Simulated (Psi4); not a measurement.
CH6BN at 7 levels of theory: results, times and hardware

CH6BN (SMILES [BH2-]NC) has 9 atoms, and is taken here with a charge of −1 and with spin multiplicity 2. A run at the CCSD/cc-pVDZ level (72 basis functions) needed 20 s in Psi4, on 1 thread of an Intel Xeon 6975P-C (Granite Rapids).

Neighbour distances include: C–N 1.43 Å, B–N 1.58 Å, N–H 1.02 Å, C–H 1.09 to 1.13 Å. Single points, computed with Psi4 1.11. Settings: unrestricted.

Method      Basis                   Energy (hartree)  Correlation energy (hartree)  Wall time  Hardware                                               Notes
HF          cc-pVDZ (72 functions)  −120.42516        –                             3.6 s      1 thread, Intel Xeon 6975P-C (Granite Rapids)          also forces
B3LYP       6-31G* (57 functions)   −121.25490        –                             14 s       1 thread, AMD EPYC 9R45 (Zen 5)                        Cartesian functions
HSE06       cc-pVDZ (72 functions)  −121.12336        –                             38 s       1 thread, AMD EPYC 9R45 (Zen 5)
DSD-PBEP86  cc-pVDZ (72 functions)  −120.98497        –                             28 s       1 thread, Intel Xeon Platinum 8488C (Sapphire Rapids)  3 frozen orbitals; density fitting for correlation
MP2         cc-pVDZ (72 functions)  −120.84468        −0.41952                      3.6 s      1 thread, Intel Xeon 6975P-C (Granite Rapids)          3 frozen orbitals
MP3         cc-pVDZ (72 functions)  −120.88020        −0.45504                      9.0 s      1 thread, Intel Xeon Platinum 8488C (Sapphire Rapids)  3 frozen orbitals
CCSD        cc-pVDZ (72 functions)  −120.88816        −0.46300                      20 s       1 thread, Intel Xeon 6975P-C (Granite Rapids)          3 frozen orbitals

On like hardware and at like settings, CCSD/cc-pVDZ took about 5.6 times as long as MP2/cc-pVDZ. No ratio to MP2/cc-pVDZ is drawn for MP3/cc-pVDZ, since the runs differ in hardware. The highest filled level lies above zero in at least one run, where the extra charge is then held only by the finite basis. MP2/cc-pVDZ gives 91 % of the correlation energy of CCSD/cc-pVDZ.

The CCSD/cc-pVDZ run was launched with:
    python run.py

Times are wall-clock times, each measured once on a host shared with other jobs, which makes it rough. Results belong to these settings; their convergence is not shown here.
